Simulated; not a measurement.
# Timings for C2H10InNO: HF and r²SCAN

C2H10InNO (SMILES CC(O)[NH2+][InH3-]) has 15 atoms, and is taken here as neutral and with spin multiplicity 1. A run at the r²SCAN-D4/def2-SVP level (132 basis functions) needed 4.2 s, on 2 threads of an Arm Neoverse V1. Every run below took under ten seconds.

Neighbour distances include: In–N 2.42 Å, C–O 1.39 Å, C–N 1.47 Å, C–C 1.53 Å. Single points, run with an electronic-structure code. Each run used 2 threads of an Arm Neoverse V1.
- r²SCAN-D4 (def2-SVP, 132 functions; no search from other starts; core potential): 4.2 s; energy −402.09413 hartree, HOMO–LUMO gap 5.72 eV
- HF (STO-3G, 57 functions): 0.64 s; energy −5891.08513 hartree

No cost ratio is given, since the runs differ in settings.

The r²SCAN-D4/def2-SVP run was launched with `dft run input.yaml --threads 2 --pin off --max-ram 6090MiB --events-out events.jsonl --progress --plain --runs-dir runs`.

Each time is the wall time of a single run on a host shared with other jobs, which makes it rough. The times of the program are those of a development build of December 2026. Unless noted, its times include a search for a lower state from other starts. Results belong to these settings; their convergence is not shown here.
